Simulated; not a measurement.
# Timings for Ge5PH12: PBE, RPA@PBE and more

Ge5PH12 has 18 atoms, and is taken here with a charge of +1 and with spin multiplicity 1. A run at the RPA@PBE/def2-SVP level (238 basis functions) finished in 19 s, on 4 threads of an Arm Neoverse V2, building on an earlier run.

Neighbour distances: Ge–Ge 2.43 to 2.44 Å, Ge–P 2.37 Å, Ge–H 1.53 to 1.54 Å, P–H 1.42 Å. Single points, computed with an electronic-structure code. Settings: no search from other starts. Each run used 4 threads of an Arm Neoverse V2.

| Method | Basis | Energy (hartree) | Correlation energy (hartree) | HOMO–LUMO gap (eV) | Wall time | Notes |
| --- | --- | --- | --- | --- | --- | --- |
| PBE-D4 | def2-SVP (238 functions) | −10730.24883 | – | 4.86 | 5.5 s | started from an earlier run |
| r²SCAN-D4 | def2-TZVP (349 functions) | −10733.35264 | – | 5.25 | 21 s | started from an earlier run |
| HF | 6-31G (172 functions) | −10722.57348 | – | 11.81 | 4.9 s |  |
| B3LYP-D4 | 6-31G (172 functions) | −10731.85615 | – | 6.22 | 7.5 s |  |
| PBE0-D4 | def2-SVP (238 functions) | −10730.57015 | – | 6.67 | 12 s | started from an earlier run |
| PBE-QIDH | def2-TZVP (349 functions) | −10730.24115 | – | – | 40 s | 50 frozen orbitals; started from an earlier run |
| MP2 | def2-SVP (238 functions) | −10724.24240 | −1.27648 | – | 14 s | 50 frozen orbitals; started from an earlier run |
| RPA@PBE | def2-SVP (238 functions) | −10724.84651 | −1.99968 | – | 19 s | 50 frozen orbitals; started from an earlier run |

At the same numerical settings on the same kind of machine, B3LYP-D4/6-31G took about 1.5 times as long as HF/6-31G. No ratio to HF/6-31G is drawn for the other higher levels, since the runs differ in settings.

The RPA@PBE/def2-SVP run was launched with `dft run in.yaml --threads 4 --pin off --events-out ev --progress --plain --max-ram 4787MiB`.

Each time is the wall time of a single run on a shared host, where other jobs can slow it. The times of the program are those of a development build of December 2026. The results hold for the settings shown, and need not be converged.
